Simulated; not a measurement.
# The cost of calculations on CH3FGeS

CH3FGeS has 7 atoms, and is taken here with a charge of −1 and with spin multiplicity 2. A run at the PBE0/def2-TZVPD level (204 basis functions) needed 6.6 s, on 2 threads of an Arm Neoverse V2. Every run below took under ten seconds.

Neighbour distances: Ge–S 2.23 Å, Ge–F 1.76 Å, C–S 1.82 Å, C–H 1.10 Å. Single point, run with an electronic-structure code. Settings: def2-TZVPD (204 functions); unrestricted; no search from other starts. PBE0 took 6.6 s on 2 threads of an Arm Neoverse V2. Result: energy −2614.56303 hartree.

Another geometry was used too. Neighbour distances: Ge–S 2.49 Å, Ge–F 1.98 Å, C–S 2.03 Å, C–H 1.22 Å. The geometry need not be a minimum. Single point, run with an electronic-structure code. Settings: STO-3G (40 functions); unrestricted. r²SCAN-D3(BJ) took 3.9 s on 4 threads of an Intel Xeon Platinum 8488C (Sapphire Rapids). Result: energy −2584.45426 hartree.

The PBE0/def2-TZVPD run was launched with `dft run input.yaml --threads 2 --pin off --max-ram 5220MiB --events-out events.jsonl --progress --plain --runs-dir runs`.

Times are wall-clock times, each measured once on a shared host, where other jobs can slow it. The program was a development build of December 2026, and later builds may differ in speed. Unless noted, its times include a search for a lower state from other starts. Results belong to these settings; their convergence is not shown here.
